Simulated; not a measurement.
# How long does r²SCAN take for Ta2O3?

The system is a crystal of composition Ta2O3. A relaxation of cell and atoms at the r²SCAN level (10 atoms, 6×6×4 k mesh) needed 4.6 min, on 1 thread of an Arm Neoverse V1.

Starting cell: 10 atoms, space group C2/m, edges of 6.127, 6.127 and 7.596 Å, angles of 113.1°, 113.1° and 26.8°, 11.75 Å³ per atom. Relaxations of cell and atoms, computed with an electronic-structure code. Settings: no spin polarisation.

| Method | Basis | k mesh | Relaxed volume (Å³/atom) | Gap (eV) | Wall time | Hardware |
| --- | --- | --- | --- | --- | --- | --- |
| PBE | PAW, 420 eV | 14×14×6 | 11.70 | 0.04 | 18 min | 1 thread, Intel Xeon Platinum 8259CL (Cascade Lake) |
| r²SCAN | PAW, 500 eV | 6×6×4 | 11.43 | 0.09 | 4.6 min | 1 thread, Arm Neoverse V1 |

No ratio is drawn from the two times, since the runs differ in hardware and settings.

The r²SCAN run was launched with `dft run input.yaml --threads 1 --pin off --max-ram 3072MiB --backend cpu --events-out ev --progress --plain --runs-dir out`.

Times are wall-clock times, each measured once on a host shared with other jobs, which makes it rough. The program was a development build of December 2026, and later builds may differ in speed. Gaps are read on the k mesh, which can miss the band edges. The results hold for the settings shown, and need not be converged.
